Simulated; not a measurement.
# The cost of calculations on B27N26O

The system is a supercell of composition B27N26O. A run at the r²SCAN level (54 atoms, 3×3×3 k mesh) took 5.1 min, on 4 threads of an Arm Neoverse N1.

Starting cell: 54 atoms, edges of 7.692 Å, angles of 60°, 5.96 Å³ per atom. Relaxation of the atoms, computed with an electronic-structure code. Further output: populations. Settings: plane waves to 420 eV with PAW; a 2×2×2 k mesh; spin-polarised. PBE took 49 s on 4 threads of an AMD EPYC 7R43 (Zen 3). Result: no gap.

Another structure of this composition: 54 atoms, edges of 7.669 Å, angles of 60°, 5.91 Å³ per atom. Single point with forces, stress, populations, fields on a grid and field gradients, computed with an electronic-structure code. Settings: plane waves to 500 eV with PAW; a 3×3×3 k mesh; spin-polarised. r²SCAN took 5.1 min on 4 threads of an Arm Neoverse N1. Result: no gap, pressure −0.3 GPa, largest force 0.048 eV/Å, net moment 0.47 μB.

The r²SCAN run was launched with `dft run input.yaml --threads 4 --pin off --max-ram 8192MiB --backend cpu --events-out ev --progress --plain --runs-dir out`.

Each time is the wall time of a single run on a host shared with other jobs, which makes it rough. The program was a development build of December 2026, and later builds may differ in speed. With spin, its times can include a search for a lower state. The 2×2×2 mesh is coarse, and a denser one would cost more. Some runs may not have reached the lowest state. The results hold for the settings shown, and need not be converged.
